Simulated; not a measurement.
# Li21: results and run times by method

Li21 has 21 atoms, and is taken here with a charge of +1 and with spin multiplicity 1. A run at the RPA@PBE/def2-TZVP level (294 basis functions) took 29 s, on 4 threads of an Arm Neoverse V1, building on an earlier run.

Neighbour distances: Li–Li 2.61 to 3.20 Å. Single points, computed with an electronic-structure code. Settings: def2-TZVP (294 functions); no search from other starts; started from an earlier run. Each run used 4 threads of an Arm Neoverse V1.

| Method | Energy (hartree) | Correlation energy (hartree) | HOMO–LUMO gap (eV) | Wall time | Notes |
| --- | --- | --- | --- | --- | --- |
| PBE | −157.45173 | – | 1.02 | 10 s | also forces |
| r²SCAN | −157.79777 | – | 1.11 | 19 s |  |
| HF | −156.31233 | – | 4.52 | 6.5 s |  |
| PBE0 | −157.52968 | – | 1.89 | 16 s |  |
| ωB97X-V | −157.75851 | – | 4.44 | 43 s |  |
| B2PLYP | −157.70188 | – | – | 25 s | no frozen orbitals |
| MP2 | −157.33596 | −1.02362 | – | 13 s | no frozen orbitals |
| RPA@PBE | −158.29450 | −2.03973 | – | 29 s | no frozen orbitals |

No ratio to PBE is drawn for the higher levels, since the runs differ in settings.

The RPA@PBE run was launched with `dft run in.yaml --threads 4 --pin off --events-out ev --progress --plain --max-ram 4787MiB`.

Times are wall-clock times, each measured once on a shared host, where other jobs can slow it. The times of the program are those of a development build of December 2026. The results hold for the settings shown, and need not be converged.
